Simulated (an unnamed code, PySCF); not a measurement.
# C4H6N2OS2: results and run times by method

C4H6N2OS2 (SMILES CSCOc1ncsn1) has 15 atoms, and is taken here as neutral and with spin multiplicity 1. A run at the CCSD(T)/def2-SVP level (164 basis functions) finished in 85 s in the unnamed code, on 4 threads of an Arm Neoverse V1.

Neighbour distances include: N–S 1.63 Å, C–S 1.72 to 1.82 Å, C–O 1.32 to 1.41 Å, C–N 1.29 to 1.35 Å. NMR calculations with field gradients, run with PySCF 2.14.0 (with in-house routines). Settings: pcSseg-1 (197 functions); density fitting. Each run used 1 thread of an Arm Neoverse V1.
- OPBE (also a triplet excitation): mean C shielding 80.2 ppm, mean H shielding 27.13 ppm, HOMO–LUMO gap 3.46 eV
- PBE0 (also fields on a grid): mean C shielding 73.3 ppm, mean H shielding 27.20 ppm, HOMO–LUMO gap 5.44 eV

Another geometry was used too. Neighbour distances include: N–S 1.67 Å, C–S 1.74 to 1.82 Å, C–O 1.34 to 1.42 Å, C–N 1.30 to 1.37 Å. Single points, run with the unnamed code. Each one ran with 4 threads of an Arm Neoverse V1.
- MP2 (def2-TZVPP, 385 functions; 17 frozen orbitals): 20 s; energy −1135.54275 hartree, correlation energy −1.62810 hartree
- CCSD(T) (def2-SVP, 164 functions; 17 frozen orbitals): 85 s; energy −1134.64553 hartree, correlation energy −1.41176 hartree

No ratio is drawn from the two times, since the runs differ in settings.

Another geometry was used too. Neighbour distances include: N–S 1.63 Å, C–S 1.72 to 1.82 Å, C–O 1.33 to 1.40 Å, C–N 1.29 to 1.35 Å. Single point, computed with the unnamed code. Settings: def2-SVP (164 functions); no search from other starts. r²SCAN-D4 took 3.3 s on 4 threads of an Arm Neoverse V1. Result: energy −1136.38576 hartree.

The CCSD(T)/def2-SVP run was launched with `dft run input.yaml --threads 4 --pin off --max-ram 7830MiB --events-out events.jsonl --progress --plain --runs-dir runs`.

Times are wall-clock times, each measured once on a host shared with other jobs, which makes it rough. The times of the unnamed code are those of a development build of December 2026. Unless noted, its times include a search for a lower state from other starts. The results hold for the settings shown, and need not be converged.
